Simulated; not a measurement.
The cost of calculations on SnNHO

SnNHO (SMILES [N]1=[Sn-][OH+]1) has 4 atoms, and is taken here as neutral and with spin multiplicity 1. A run at the r²SCAN-D4/def2-SVP level (59 basis functions) finished in 0.70 s, on 1 thread of an Intel Xeon 6975P-C (Granite Rapids). Every run below took under ten seconds.

Neighbour distances: Sn–O 2.45 Å, Sn–N 1.96 Å, N–O 1.51 Å, O–H 0.96 Å. Single points, run with an electronic-structure code. Each run used 1 thread of an Intel Xeon 6975P-C (Granite Rapids).

Method     Basis                    Energy (hartree)  HOMO–LUMO gap (eV)  Wall time  Notes
r²SCAN-D4  def2-SVP (59 functions)  −344.66603        1.80                0.70 s     no search from other starts; core potential
HF         STO-3G (38 functions)    −6091.30853       –                   0.44 s

No ratio is drawn from the two times, since the runs differ in settings.

The r²SCAN-D4/def2-SVP run was launched with:
    dft run input.yaml --threads 1 --pin off --max-ram 2610MiB --events-out events.jsonl --progress --plain --runs-dir runs

Times are wall-clock times, each measured once on a shared host, where other jobs can slow it. The program was a development build of December 2026, and later builds may differ in speed. Unless noted, its times include a search for a lower state from other starts. The results hold for the settings shown, and need not be converged.
